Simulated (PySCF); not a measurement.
# C7H5 at 2 levels of theory: results, times and hardware

C7H5 (SMILES [CH]1c2ccccc21) has 12 atoms, and is taken here as neutral and with spin multiplicity 2. A run at the M06-2X/def2-TZVP level (247 basis functions) needed 1.7 min in PySCF, on 1 thread of an Arm Neoverse N1. Every run below took under five minutes.

Neighbour distances: C–C 1.38 to 1.42 Å, C–H 1.09 Å. Single points, run with PySCF 2.14.0 (with in-house routines). Settings: unrestricted; density fitting. Hardware for each run: 1 thread of an Arm Neoverse N1.
- BHandHLYP (6-31G, 73 functions): 4.3 s; energy −269.34377 hartree, dipole 0.09 D
- M06-2X (def2-TZVP, 247 functions): 1.7 min; energy −269.58607 hartree, dipole 0.18 D

No ratio is drawn from the two times, since the runs differ in settings.

Each time is the wall time of a single run on a host shared with other jobs, which makes it rough. The results hold for the settings shown, and need not be converged.
